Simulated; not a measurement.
# What LDA and CCSD(T) cost for C2H7BFN

C2H7BFN (SMILES CCB(N)F) has 12 atoms, and is taken here as neutral and with spin multiplicity 1. A run at the CCSD(T)/def2-TZVPP level (253 basis functions) finished in 2.2 min, on 4 threads of an Arm Neoverse V2. Every run below took under five minutes.

Neighbour distances include: B–F 1.35 Å, C–C 1.53 Å, B–N 1.40 Å, B–C 1.57 Å. Single points, run with an electronic-structure code. Each run used 4 threads of an Arm Neoverse V2.

| Method | Basis | Energy (hartree) | Correlation energy (hartree) | HOMO–LUMO gap (eV) | Dipole (D) | Wall time | Notes |
| --- | --- | --- | --- | --- | --- | --- | --- |
| LDA | def2-TZVPP (253 functions) | −257.96934 | – | 6.88 | – | 0.95 s |  |
| revPBE-D4 | def2-TZVPP (253 functions) | −260.03446 | – | 6.83 | – | 1.5 s |  |
| B97M-V | def2-TZVPP (253 functions) | −260.06910 | – | 7.39 | – | 6.5 s |  |
| r²SCAN-D4 | def2-TZVPP (253 functions) | −259.96192 | – | 7.78 | 2.14 | 3.6 s | also forces |
| BHLYP-D4 | def2-TZVPP (253 functions) | −259.97958 | – | 10.98 | – | 2.0 s |  |
| HSE06-D4 | def2-TZVPP (253 functions) | −259.79744 | – | 8.31 | – | 2.2 s |  |
| PBE0-D4 | def2-TZVPP (253 functions) | −259.81173 | – | 9.08 | – | 2.0 s |  |
| B2PLYP | def2-TZVPP (253 functions) | −259.90250 | – | – | – | 3.8 s | 5 frozen orbitals |
| MP2 | def2-QZVPP (495 functions) | −259.60970 | −0.97970 | – | – | 18 s | 5 frozen orbitals |
| RPA@PBE | def2-TZVPP (253 functions) | −260.04149 | −1.47271 | – | – | 4.1 s | 5 frozen orbitals |
| CCSD(T) | def2-TZVPP (253 functions) | −259.60069 | −0.98273 | – | – | 2.2 min | 5 frozen orbitals |

On like hardware and at like settings, B2PLYP/def2-TZVPP took about 2.5 times as long as revPBE-D4/def2-TZVPP, RPA@PBE/def2-TZVPP about 2.7 times and CCSD(T)/def2-TZVPP about 88 times. No ratio to revPBE-D4/def2-TZVPP is drawn for r²SCAN-D4/def2-TZVPP or MP2/def2-QZVPP, since the runs differ in settings.

The CCSD(T)/def2-TZVPP run was launched with `dft run in.yaml --threads 4 --pin off --events-out ev --progress --plain --max-ram 10444MiB`.

Each time is the wall time of a single run on a host shared with other jobs, which makes it rough. The program was a development build of December 2026, and later builds may differ in speed. Unless noted, its times include a search for a lower state from other starts. The results hold for the settings shown, and need not be converged.
